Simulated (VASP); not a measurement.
# How long does r²SCAN take for UCuPO?

The system is a crystal of composition UCuPO. A run at the r²SCAN level (8 atoms, 8×8×4 k mesh) needed 23 min in VASP, with 4 MPI ranks on an AMD EPYC 9R14 (Zen 4).

Cell: 8 atoms, space group P4/nmm, edges of 3.747, 3.747 and 8.295 Å, angles of 90°, 14.56 Å³ per atom. Single points with forces and stress, computed with VASP 6.6.1. Settings: an 8×8×4 k mesh.
- PBE (plane waves to 600 eV with PAW (Cu, O, P, U); no spin polarisation): 15 min with 1 MPI rank on an AMD EPYC 7R13 (Zen 3); no gap, pressure −3.1 GPa, largest force 0.315 eV/Å
- r²SCAN (plane waves to 880 eV with PAW (Cu, O, P, U); spin-polarised; also populations): 23 min with 4 MPI ranks on an AMD EPYC 9R14 (Zen 4); no gap, pressure 2.9 GPa, largest force 0.358 eV/Å, net moment 3.99 μB

No cost ratio is given, since the runs differ in hardware and settings. The time of r²SCAN includes a first step with PBE, which took 7.7 min.

Each step of the r²SCAN run was launched with `mpirun -np 4 vasp_std > vasp.out`.

Times are wall-clock times, each measured once on a shared host, where other jobs can slow it. Some runs may not have reached the lowest state. The results hold for the settings shown, and need not be converged.
